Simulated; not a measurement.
C2H3AuFN: results and run times by method

C2H3AuFN (SMILES CC#[N+][Au-][F]) has 8 atoms, and is taken here as neutral and with spin multiplicity 1. A run at the CCSD(T)/def2-TZVPP level (222 basis functions) finished in 2.7 min, on 4 threads of an AMD EPYC 7B13 (Zen 3).

Neighbour distances include: Au–F 1.92 Å, Au–N 1.93 Å, C–N 1.15 Å, C–C 1.44 Å. Single points, computed with an electronic-structure code. Settings: core potential. Hardware for each run: 4 threads of an AMD EPYC 7B13 (Zen 3).

Method      Basis                       Energy (hartree)  Correlation energy (hartree)  HOMO–LUMO gap (eV)  Dipole (D)  Wall time  Notes
LDA         def2-TZVPP (222 functions)  −366.48291        –                             4.43                –           0.95 s
BLYP-D4     def2-TZVPP (222 functions)  −368.41923        –                             4.41                –           1.4 s
B97M-V      def2-TZVPP (222 functions)  −368.40862        –                             4.88                –           6.0 s
r²SCAN-D4   def2-TZVPP (222 functions)  −368.41119        –                             4.86                9.93        3.0 s      also forces
HSE06-D4    def2-TZVPP (222 functions)  −368.19601        –                             5.87                –           2.2 s
PBE0-D4     def2-TZVPP (222 functions)  −368.20794        –                             6.64                –           1.8 s
r²SCAN0-D4  def2-TZVPP (222 functions)  −368.31016        –                             6.97                –           3.1 s
PBE-QIDH    def2-TZVPP (222 functions)  −368.04857        –                             –                   –           4.0 s      4 frozen orbitals
MP2         def2-QZVPP (406 functions)  −367.82438        −1.54554                      –                   –           12 s       4 frozen orbitals
RPA@PBE     def2-TZVPP (222 functions)  −368.19973        −2.01070                      –                   –           3.7 s      4 frozen orbitals
CCSD(T)     def2-TZVPP (222 functions)  −367.69202        −1.42489                      –                   –           2.7 min    4 frozen orbitals

With matching settings and hardware, PBE-QIDH/def2-TZVPP took about 2.8 times as long as BLYP-D4/def2-TZVPP, RPA@PBE/def2-TZVPP about 2.6 times and CCSD(T)/def2-TZVPP about 120 times. No ratio to BLYP-D4/def2-TZVPP is drawn for r²SCAN-D4/def2-TZVPP or MP2/def2-QZVPP, since the runs differ in settings.

The CCSD(T)/def2-TZVPP run was launched with:
    dft run in.yaml --threads 4 --pin off --events-out ev --progress --plain --max-ram 10444MiB

Each time is the wall time of a single run on a shared host, where other jobs can slow it. The program was a development build of December 2026, and later builds may differ in speed. Unless noted, its times include a search for a lower state from other starts. Results belong to these settings; their convergence is not shown here.
